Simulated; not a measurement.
# How long does CCSD(T) take for C2H4F2?

C2H4F2 has 8 atoms, and is taken here as neutral and with spin multiplicity 1. A run at the CCSD(T)/def2-TZVPP level (180 basis functions) needed 60 s, on 2 threads of an Arm Neoverse V1. Every run below took under five minutes.

Neighbour distances: C–F 1.33 Å, C–C 1.32 Å, F–H 0.93 Å, C–H 1.08 to 1.09 Å. No bond of normal length joins HF and C2H3F, which come within 2.14 Å. Single points, computed with an electronic-structure code. Hardware for each run: 2 threads of an Arm Neoverse V1.

| Method | Basis | Energy (hartree) | Correlation energy (hartree) | HOMO–LUMO gap (eV) | Wall time | Notes |
| --- | --- | --- | --- | --- | --- | --- |
| BLYP-D4 | def2-TZVPP (180 functions) | −278.35451 | – | – | 1.6 s |  |
| PBE-D4 | def2-TZVPP (180 functions) | −278.10432 | – | – | 1.4 s |  |
| B97M-V | def2-TZVPP (180 functions) | −278.32163 | – | – | 7.5 s |  |
| r²SCAN-D4 | def2-TZVPP (180 functions) | −278.26401 | – | – | 2.8 s |  |
| B3LYP-D4 | def2-TZVPP (180 functions) | −278.41015 | – | – | 2.0 s |  |
| PBE0-D4 | def2-TZVPP (180 functions) | −278.11032 | – | 8.01 | 2.0 s |  |
| ωB97M-V | def2-TZVPP (180 functions) | −278.30342 | – | – | 6.5 s |  |
| B2PLYP | def2-TZVPP (180 functions) | −278.21862 | – | – | 3.6 s | 4 frozen orbitals |
| MP2 | def2-QZVPP (348 functions) | −277.96093 | −0.91874 | – | 13 s | 4 frozen orbitals |
| RPA@PBE | def2-TZVPP (180 functions) | −278.30440 | −1.31861 | – | 3.7 s | 4 frozen orbitals |
| CCSD(T) | def2-TZVPP (180 functions) | −277.92683 | −0.89736 | – | 60 s | 4 frozen orbitals |

At the same numerical settings on the same kind of machine, B2PLYP/def2-TZVPP took about 2.5 times as long as PBE-D4/def2-TZVPP, RPA@PBE/def2-TZVPP about 2.5 times and CCSD(T)/def2-TZVPP about 41 times. No ratio to PBE-D4/def2-TZVPP is drawn for MP2/def2-QZVPP, since the runs differ in settings.

The CCSD(T)/def2-TZVPP run was launched with `dft run in.yaml --threads 2 --pin off --events-out ev --progress --plain --max-ram 4352MiB`.

Times are wall-clock times, each measured once on a shared host, where other jobs can slow it. The times of the program are those of a development build of December 2026. Unless noted, its times include a search for a lower state from other starts. Results belong to these settings; their convergence is not shown here.
